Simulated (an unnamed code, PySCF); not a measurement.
# Timings for C3H10ClFSi2: r²SCAN, CCSD(T) and more

C3H10ClFSi2 (SMILES CC([SiH2]F)[SiH2]CCl) has 17 atoms, and is taken here as neutral and with spin multiplicity 1. A run at the CCSD(T)/def2-SVP level (160 basis functions) needed 45 s in the unnamed code, on 4 threads of an Arm Neoverse V1.

Neighbour distances include: C–Cl 1.82 Å, Si–F 1.64 Å, Si–C 1.88 to 1.90 Å, C–C 1.55 Å. Single points, run with the unnamed code. Hardware for each run: 4 threads of an Arm Neoverse V1.
- MP2 (def2-TZVPP, 390 functions; 19 frozen orbitals): 14 s; energy −1257.64550 hartree, correlation energy −1.21374 hartree
- CCSD(T) (def2-SVP, 160 functions; 19 frozen orbitals): 45 s; energy −1256.86366 hartree, correlation energy −1.05799 hartree

No cost ratio is given, since the runs differ in settings.

Another geometry was used too. Neighbour distances include: Si–F 1.61 Å, C–Cl 1.78 Å, Si–C 1.90 to 1.91 Å, C–C 1.53 Å. NMR calculation with field gradients, computed with PySCF 2.14.0 (with in-house routines). Settings: pcSseg-1 (190 functions); density fitting; PBE0. Result: mean C shielding 173.4 ppm, mean H shielding 28.75 ppm, HOMO–LUMO gap 7.93 eV.

Another geometry was used too. Neighbour distances include: C–Cl 1.78 Å, Si–F 1.61 Å, Si–C 1.90 to 1.91 Å, C–C 1.53 Å. Single point, computed with the unnamed code. Settings: def2-SVP (160 functions); no search from other starts. r²SCAN-D4 took 2.5 s on 4 threads of an Arm Neoverse V1. Result: energy −1258.73825 hartree.

The CCSD(T)/def2-SVP run was launched with `dft run input.yaml --threads 4 --pin off --max-ram 7830MiB --events-out events.jsonl --progress --plain --runs-dir runs`.

Times are wall-clock times, each measured once on a shared host, where other jobs can slow it. The unnamed code was a development build of December 2026, and later builds may differ in speed. Unless noted, its times include a search for a lower state from other starts. Results belong to these settings; their convergence is not shown here.
